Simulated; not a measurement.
The cost of calculations on ScNi2Sn

The system is a crystal of composition ScNi2Sn. A relaxation of cell and atoms at the r²SCAN level (4 atoms, 12×12×12 k mesh) finished in 2.2 min, on 1 thread of an Arm Neoverse V1. Every run below took under five minutes.

Starting cell: 4 atoms, space group Fm-3m, edges of 4.434 Å, angles of 60°, 15.41 Å³ per atom. Relaxations of cell and atoms, run with an electronic-structure code. Settings: a 12×12×12 k mesh; no spin polarisation.

Method  Basis        Relaxed volume (Å³/atom)  Gap (eV)  Wall time  Hardware
PBE     PAW, 420 eV  15.38                     none      26 s       1 thread, Arm Neoverse V2
r²SCAN  PAW, 500 eV  14.97                     none      2.2 min    1 thread, Arm Neoverse V1

No ratio is drawn from the two times, since the runs differ in hardware and settings.

The r²SCAN run was launched with:
    dft run input.yaml --threads 1 --pin off --max-ram 2560MiB --backend cpu --events-out ev --progress --plain --runs-dir out

Times are wall-clock times, each measured once on a host shared with other jobs, which makes it rough. The program was a development build of December 2026, and later builds may differ in speed. The results hold for the settings shown, and need not be converged.
